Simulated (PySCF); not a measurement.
# The cost of calculations on C4H5GeO2S

C4H5GeO2S (SMILES [O-]c1sccc1[O][GeH3]) has 13 atoms, and is taken here with a charge of −1 and with spin multiplicity 1. A TDDFT calculation at the PBE0/def2-SVPD level (231 basis functions) finished in 43 s in PySCF, on 1 thread of an Arm Neoverse V1. Every run below took under a minute.

Neighbour distances include: Ge–O 1.79 Å, C–S 1.74 to 1.76 Å, C–O 1.27 to 1.37 Å, C–C 1.36 to 1.40 Å. TDDFT calculations with polarisability, run with PySCF 2.14.0 (with in-house routines). Settings: density fitting.

| Method | Basis | Lowest singlet excitation (eV) | HOMO–LUMO gap (eV) | Wall time | Hardware | Notes |
| --- | --- | --- | --- | --- | --- | --- |
| KT3 | 6-311G** (208 functions) | 2.82 | 2.78 | 45 s | 1 thread, Intel Xeon Platinum 8488C (Sapphire Rapids) | 3 singlets and 5 triplets |
| PBE0 | def2-SVPD (231 functions) | 3.41 | 4.28 | 43 s | 1 thread, Arm Neoverse V1 | 6 singlets and 2 triplets |

No cost ratio is given, since the runs differ in hardware and settings.

Each time is the wall time of a single run on a shared host, where other jobs can slow it. The results hold for the settings shown, and need not be converged.
